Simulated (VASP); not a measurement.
# The cost of calculations on MgMn3NiO8

The system is a crystal of composition MgMn3NiO8. A run at the r²SCAN level (13 atoms, 4×4×4 k mesh) finished in 28 min in VASP, with 1 MPI rank on an AMD EPYC (Zen 5).

Cell: 13 atoms, space group R-3m, edges of 5.935 Å, angles of 59.6°, 11.27 Å³ per atom. Single points with forces, stress, populations and field gradients, run with VASP 6.6.1. Settings: plane waves to 520 eV with PAW (Mg, Mn_pv, Ni, O); a 4×4×4 k mesh; spin-polarised.

| Method | Gap (eV) | Pressure (GPa) | Largest force (eV/Å) | Net moment (μB) | Wall time | Hardware |
| --- | --- | --- | --- | --- | --- | --- |
| PBE | 0.97 | −5.3 | 0.433 | 7.00 | 17 min | 1 MPI rank, Intel Xeon Platinum 8481C (Sapphire Rapids) |
| r²SCAN | 1.72 | −10.0 | 0.631 | 7.00 | 28 min | 1 MPI rank, AMD EPYC (Zen 5) |

No ratio is drawn from the two times, since the runs differ in hardware. From PBE to r²SCAN the gap goes from 0.97 to 1.72 eV. The time of r²SCAN includes a first step with PBE, which took 7.5 min.

Each step of the r²SCAN run was launched with `mpirun -np 1 vasp_std > vasp.out`.

Each time is the wall time of a single run on a shared host, where other jobs can slow it. Gaps are read on the k mesh, which can miss the band edges. The results hold for the settings shown, and need not be converged.
